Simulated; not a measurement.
# The cost of calculations on C4H3F3O2

C4H3F3O2 (SMILES O=CC1(C(F)(F)F)CO1) has 12 atoms, and is taken here as neutral and with spin multiplicity 1. A run at the CCSD(T)/def2-SVP level (141 basis functions) needed 51 s, on 2 threads of an Intel Xeon Platinum 8488C (Sapphire Rapids).

Neighbour distances: C–F 1.33 to 1.34 Å, C–O 1.20 to 1.40 Å, C–C 1.47 to 1.51 Å, C–H 1.10 to 1.12 Å. Single points, computed with an electronic-structure code. Hardware for each run: 2 threads of an Intel Xeon Platinum 8488C (Sapphire Rapids).

| Method | Basis | Energy (hartree) | Correlation energy (hartree) | Wall time | Notes |
| --- | --- | --- | --- | --- | --- |
| MP2 | def2-TZVPP (321 functions) | −603.29366 | −1.83045 | 12 s | 9 frozen orbitals |
| CCSD(T) | def2-SVP (141 functions) | −602.23566 | −1.50313 | 51 s | 9 frozen orbitals |

No cost ratio is given, since the runs differ in settings.

Another geometry was used too. Neighbour distances: C–F 1.33 to 1.34 Å, C–O 1.19 to 1.40 Å, C–C 1.48 to 1.52 Å, C–H 1.08 to 1.10 Å. Single point, computed with an electronic-structure code. Settings: def2-SVP (141 functions); no search from other starts. r²SCAN-D4 took 2.1 s on 2 threads of an Intel Xeon Platinum 8488C (Sapphire Rapids). Result: energy −603.41229 hartree, HOMO–LUMO gap 4.05 eV.

The CCSD(T)/def2-SVP run was launched with `dft run input.yaml --threads 2 --pin off --max-ram 5220MiB --events-out events.jsonl --progress --plain --runs-dir runs`.

Times are wall-clock times, each measured once on a shared host, where other jobs can slow it. The times of the program are those of a development build of December 2026. Unless noted, its times include a search for a lower state from other starts. Results belong to these settings; their convergence is not shown here.
